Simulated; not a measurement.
# The cost of calculations on MoBiP3

The system is a crystal of composition MoBiP3. A relaxation of cell and atoms at the r²SCAN+rVV10 level (10 atoms, 4×4×4 k mesh) needed 86 s, on 4 threads of an Arm Neoverse V2. Every run below took under five minutes.

Starting cell: 10 atoms, space group R-3, edges of 6.254 Å, angles of 65.9°, 19.50 Å³ per atom. Relaxation of cell and atoms, run with an electronic-structure code. Settings: plane waves to 500 eV with PAW; a 4×4×4 k mesh; no spin polarisation. r²SCAN+rVV10 took 86 s on 4 threads of an Arm Neoverse V2. Result: relaxed volume 19.96 Å³/atom, no gap.

Starting cell: 10 atoms, space group R-3, edges of 7.892 Å, angles of 53°, 29.08 Å³ per atom. Relaxation of cell and atoms, run with an electronic-structure code. Settings: plane waves to 420 eV with PAW; a 4×4×4 k mesh; no spin polarisation. PBEsol took 53 s on 4 threads of an Arm Neoverse V2. Result: relaxed volume 19.50 Å³/atom, no gap.

The r²SCAN+rVV10 run was launched with `dft run input.yaml --threads 4 --pin off --max-ram 4608MiB --backend cpu --events-out ev --progress --plain --runs-dir out`.

Times are wall-clock times, each measured once on a host shared with other jobs, which makes it rough. The times of the program are those of a development build of December 2026. The results hold for the settings shown, and need not be converged.
